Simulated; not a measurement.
# What r²SCAN and CCSD(T) cost for C2H9BN2Si

C2H9BN2Si (SMILES BN1CCN[SiH2]1) has 15 atoms, and is taken here as neutral and with spin multiplicity 1. A run at the CCSD(T)/def2-SVP level (133 basis functions) took 15 s, on 4 threads of an Arm Neoverse V1. Every run below took under a minute.

Neighbour distances include: Si–N 1.73 to 1.77 Å, C–N 1.45 to 1.46 Å, C–C 1.53 Å, B–N 1.40 Å. Single points, run with an electronic-structure code. Each one ran with 4 threads of an Arm Neoverse V1.
- MP2 (def2-TZVPP, 323 functions; 10 frozen orbitals): 6.6 s; energy −504.63193 hartree, correlation energy −0.97745 hartree
- CCSD(T) (def2-SVP, 133 functions; 10 frozen orbitals): 15 s; energy −504.19160 hartree, correlation energy −0.88423 hartree

No cost ratio is given, since the runs differ in settings.

Another geometry was used too. Neighbour distances include: Si–N 1.72 to 1.75 Å, C–N 1.45 Å, C–C 1.53 Å, B–N 1.39 Å. Single point, run with an electronic-structure code. Settings: def2-SVP (133 functions); no search from other starts. r²SCAN-D4 took 1.8 s on 4 threads of an Arm Neoverse V1. Result: energy −505.12079 hartree.

The CCSD(T)/def2-SVP run was launched with `dft run input.yaml --threads 4 --pin off --max-ram 7830MiB --events-out events.jsonl --progress --plain --runs-dir runs`.

Times are wall-clock times, each measured once on a host shared with other jobs, which makes it rough. The program was a development build of December 2026, and later builds may differ in speed. Unless noted, its times include a search for a lower state from other starts. Results belong to these settings; their convergence is not shown here.
